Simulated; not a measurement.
# Timings for GeN2H5Cl: r²SCAN, CCSD(T) and more

GeN2H5Cl (SMILES N[NH][GeH2][Cl]) has 9 atoms, and is taken here as neutral and with spin multiplicity 1. A run at the CCSD(T)/def2-SVP level (103 basis functions) needed 8.7 s, on 2 threads of an Arm Neoverse V1. Every run below took under ten seconds.

Neighbour distances include: Ge–Cl 2.20 Å, Ge–N 1.83 Å, N–N 1.42 Å, Ge–H 1.54 Å. Single points, run with an electronic-structure code. Hardware for each run: 2 threads of an Arm Neoverse V1.

| Method | Basis | Energy (hartree) | Correlation energy (hartree) | Wall time | Notes |
| --- | --- | --- | --- | --- | --- |
| MP2 | def2-TZVPP (222 functions) | −2647.62154 | −0.87330 | 5.1 s | 16 frozen orbitals |
| CCSD(T) | def2-SVP (103 functions) | −2646.94890 | −0.75847 | 8.7 s | 16 frozen orbitals |

No ratio is drawn from the two times, since the runs differ in settings.

Another geometry was used too. Neighbour distances include: Ge–Cl 2.10 Å, Ge–N 1.82 Å, N–N 1.43 Å, Ge–H 1.51 to 1.52 Å. Single point, run with an electronic-structure code. Settings: def2-SVP (103 functions); no search from other starts. r²SCAN-D4 took 2.2 s on 2 threads of an Arm Neoverse V1. Result: energy −2649.13001 hartree.

The CCSD(T)/def2-SVP run was launched with `dft run input.yaml --threads 2 --pin off --max-ram 4350MiB --events-out events.jsonl --progress --plain --runs-dir runs`.

Times are wall-clock times, each measured once on a host shared with other jobs, which makes it rough. The times of the program are those of a development build of December 2026. Unless noted, its times include a search for a lower state from other starts. The results hold for the settings shown, and need not be converged.
